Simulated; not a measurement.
# C2H9GaN at 2 levels of theory: results, times and hardware

C2H9GaN has 13 atoms, and is taken here with a charge of +1 and with spin multiplicity 1. A run at the r²SCAN-D4/def2-SVP level (119 basis functions) took 2.4 s, on 2 threads of an Intel Xeon at 2.7 GHz. Every run below took under ten seconds.

Neighbour distances: C–C 1.52 Å, N–H 1.02 Å, C–H 1.09 to 1.10 Å. No bond of normal length joins C2H6, Ga and NH3, which come within 2.44 Å. Single points, computed with an electronic-structure code. Each one ran with 2 threads of an Intel Xeon at 2.7 GHz.
- r²SCAN-D4 (def2-SVP, 119 functions; no search from other starts): 2.4 s; energy −2060.57791 hartree
- HF (STO-3G, 42 functions): 3.3 s; energy −2034.46816 hartree

No ratio is drawn from the two times, since the runs differ in settings.

The r²SCAN-D4/def2-SVP run was launched with `dft run input.yaml --threads 2 --pin off --max-ram 4350MiB --events-out events.jsonl --progress --plain --runs-dir runs`.

Times are wall-clock times, each measured once on a shared host, where other jobs can slow it. The program was a development build of December 2026, and later builds may differ in speed. Unless noted, its times include a search for a lower state from other starts. The results hold for the settings shown, and need not be converged.
